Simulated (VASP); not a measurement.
# What PBE and r²SCAN cost for CP4

The system is a crystal of composition CP4. A run at the r²SCAN level (5 atoms, 10×10×10 k mesh) finished in 10 min in VASP, with 1 MPI rank on an Intel Xeon.

Cell: 5 atoms, space group I-4, edges of 4.804 Å, angles of 111.9°, 111.9° and 104.8°, 16.98 Å³ per atom. Single points with forces and stress, run with VASP 6.6.1. Settings: a 10×10×10 k mesh; no spin polarisation. Each run used 1 MPI rank on an Intel Xeon.
- PBE (plane waves to 600 eV with PAW (C, P)): 3.4 min; gap 0.39 eV, pressure −0.3 GPa, largest force 0.030 eV/Å
- r²SCAN (plane waves to 660 eV with PAW (C, P); also fields on a grid): 10 min; gap 0.47 eV, pressure −2.1 GPa, largest force 0.273 eV/Å

No cost ratio is given, since the runs differ in settings. The time of r²SCAN includes a first step with PBE, which took 3.7 min.

Each step of the r²SCAN run was launched with `mpirun -np 1 vasp_std > vasp.out`.

Times are wall-clock times, each measured once on a shared host, where other jobs can slow it. Gaps are read on the k mesh, which can miss the band edges. The results hold for the settings shown, and need not be converged.
